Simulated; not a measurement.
# What PBEsol and HSE06 cost for Ti24Bi2O46

The system is a supercell of composition Ti24Bi2O46 with a charge of −2 per cell. A run at the HSE06 level (72 atoms, 1×1×1 shifted k mesh) finished in 28 s, on one NVIDIA GB200 GPU and 8 threads of an Arm Neoverse V2.

Cell: 72 atoms, edges of 9.183, 9.183 and 8.817 Å, angles of 90°, 10.33 Å³ per atom. Single point with forces, populations and analysis of states, run with an electronic-structure code. Settings: plane waves to 420 eV with PAW; a 1×1×1 shifted k mesh; no spin polarisation; symmetry off. HSE06 took 28 s on one NVIDIA GB200 GPU and 8 threads of an Arm Neoverse V2. Result: gap 0.37 eV, largest force 0.706 eV/Å.

At one k point in this cell, the results of HSE06 may be off. The forces show that the atoms are well away from equilibrium.

Starting cell: 72 atoms, edges of 9.183, 9.183 and 8.817 Å, angles of 90°, 10.33 Å³ per atom. Its atoms' positions may differ from those above. Relaxation of the atoms, computed with an electronic-structure code. Further output: populations. Settings: plane waves to 420 eV with PAW; a 1×1×1 shifted k mesh; no spin polarisation; symmetry off. PBEsol took 55 s on one NVIDIA GB200 GPU and 8 threads of an Arm Neoverse V2. Result: gap 0.06 eV.

The HSE06 run was launched with `dft run in.yaml --threads 8 --pin off --max-ram 118750MiB --runs-dir r --events-out ev --progress --plain --backend cuda --devices 0, --max-vram 170GiB`.

Each time is the wall time of a single run on a shared host, where other jobs can slow it. Other jobs may have used the GPU too. The times of the program are those of a development build of December 2026. Gaps lie between the cell's highest filled and lowest empty level on the k mesh. The 1×1×1 mesh is coarse, and a denser one would cost more. Results belong to these settings; their convergence is not shown here.
